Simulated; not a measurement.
# The cost of calculations on C3H3F3

C3H3F3 has 9 atoms, and is taken here with a charge of +1 and with spin multiplicity 2. A run at the PBE0-D3(BJ)/aug-cc-pVTZ level (345 basis functions) needed 8.0 s, on 4 threads of an Arm Neoverse V2. Every run below took under five minutes.

Neighbour distances: C–F 1.33 to 1.35 Å, C–C 1.48 to 1.52 Å, C–H 1.08 Å. Single points, run with an electronic-structure code. Settings: unrestricted. Each run used 4 threads of an Arm Neoverse V2.

| Method | Basis | Energy (hartree) | Wall time | Notes |
| --- | --- | --- | --- | --- |
| wPBEh | 6-31G* (90 functions) | −414.81922 | 2.3 s |  |
| PBE0-D3(BJ) | aug-cc-pVTZ (345 functions) | −414.94578 | 8.0 s | no search from other starts; also forces |
| ωB97X | pcseg-2 (222 functions) | −415.27110 | 61 s | also forces |

No ratio to wPBEh/6-31G* is drawn for PBE0-D3(BJ)/aug-cc-pVTZ or ωB97X/pcseg-2, since the runs differ in settings.

The PBE0-D3(BJ)/aug-cc-pVTZ run was launched with `dft run in.yaml --threads 4 --pin off --events-out ev --progress --plain --max-ram 10444MiB`.

Each time is the wall time of a single run on a host shared with other jobs, which makes it rough. The program was a development build of December 2026, and later builds may differ in speed. Unless noted, its times include a search for a lower state from other starts. The results hold for the settings shown, and need not be converged.
